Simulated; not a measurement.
# What PBE and CCSD(T) cost for CHS2

CHS2 has 4 atoms, and is taken here as neutral and with spin multiplicity 2. A run at the CCSD(T)/def2-TZVPP level (129 basis functions) needed 31 s, on 2 threads of an Arm Neoverse V1.

Neighbour distances: S–S 2.02 Å, C–S 1.80 to 1.87 Å, S–H 1.36 Å. Single points, run with an electronic-structure code. Settings: def2-TZVPP (129 functions); unrestricted. Each one ran with 2 threads of an Arm Neoverse V1.
- PBE-D4: 2.1 s; energy −834.59357 hartree
- r²SCAN-D4: 6.0 s; energy −834.89904 hartree
- B3LYP-D4: 3.1 s; energy −835.00676 hartree
- PBE0-D4: 3.4 s; energy −834.65022 hartree
- ωB97M-V: 10 s; energy −834.90918 hartree
- CCSD(T) (11 frozen orbitals): 31 s; energy −833.93391 hartree, correlation energy −0.54555 hartree

No ratio to PBE-D4 is drawn for the higher levels, because of different settings or searches for a lower state.

The CCSD(T) run was launched with `dft run in.yaml --threads 2 --pin off --events-out ev --progress --plain --max-ram 4352MiB`.

Each time is the wall time of a single run on a shared host, where other jobs can slow it. The times of the program are those of a development build of December 2026. Unless noted, its times include a search for a lower state from other starts. The results hold for the settings shown, and need not be converged.
